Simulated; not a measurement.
# CH3BrGe at 8 levels of theory: results, times and hardware

CH3BrGe has 6 atoms, and is taken here with a charge of +1 and with spin multiplicity 2. A run at the CCSD(T)/def2-TZVPP level (169 basis functions) needed 9.0 s, on one NVIDIA H100 GPU and 2 threads of an AMD EPYC 7R13 (Zen 3). Every run below took under a minute.

Neighbour distances: Ge–Br 2.36 Å, Ge–C 1.98 Å, C–H 1.09 Å. Single points, computed with an electronic-structure code. Settings: unrestricted.

| Method | Basis | Energy (hartree) | Correlation energy (hartree) | Wall time | Hardware | Notes |
| --- | --- | --- | --- | --- | --- | --- |
| PBE-D4 | def2-TZVPP (169 functions) | −4690.04518 | – | 4.4 s | 2 threads, AMD EPYC 7R13 (Zen 3) |  |
| r²SCAN-D4 | def2-TZVPP (169 functions) | −4690.74289 | – | 12 s | 2 threads, AMD EPYC 7R13 (Zen 3) |  |
| B3LYP-D4 | def2-TZVPP (169 functions) | −4690.87806 | – | 6.0 s | 2 threads, AMD EPYC 7R13 (Zen 3) |  |
| PBE0-D4 | def2-TZVPP (169 functions) | −4690.18533 | – | 7.5 s | 2 threads, AMD EPYC 7R13 (Zen 3) |  |
| ωB97M-V | def2-TZVPP (169 functions) | −4690.50399 | – | 27 s | 2 threads, AMD EPYC 7R13 (Zen 3) |  |
| B2PLYP | def2-TZVPP (169 functions) | −4690.00073 | – | 12 s | 2 threads, AMD EPYC 7R13 (Zen 3) | 19 frozen orbitals |
| MP2 | def2-QZVPP (325 functions) | −4688.47885 | −1.23839 | 8.0 s | 1 × NVIDIA H100 + 2 threads, AMD EPYC 7R13 (Zen 3) | 19 frozen orbitals |
| CCSD(T) | def2-TZVPP (169 functions) | −4687.84605 | −0.69864 | 9.0 s | 1 × NVIDIA H100 + 2 threads, AMD EPYC 7R13 (Zen 3) | 19 frozen orbitals |

No ratio to PBE-D4/def2-TZVPP is drawn for the higher levels, because of different hardware or settings or searches for a lower state.

The CCSD(T)/def2-TZVPP run was launched with `dft run in.yaml --threads 2 --pin off --events-out ev --progress --plain --max-ram 20480MiB --backend cuda --devices 0, --max-vram 18GiB`.

Each time is the wall time of a single run on a shared host, where other jobs can slow it. Other jobs may have used the GPU too. The program was a development build of December 2026, and later builds may differ in speed. Unless noted, its times include a search for a lower state from other starts. Results belong to these settings; their convergence is not shown here.
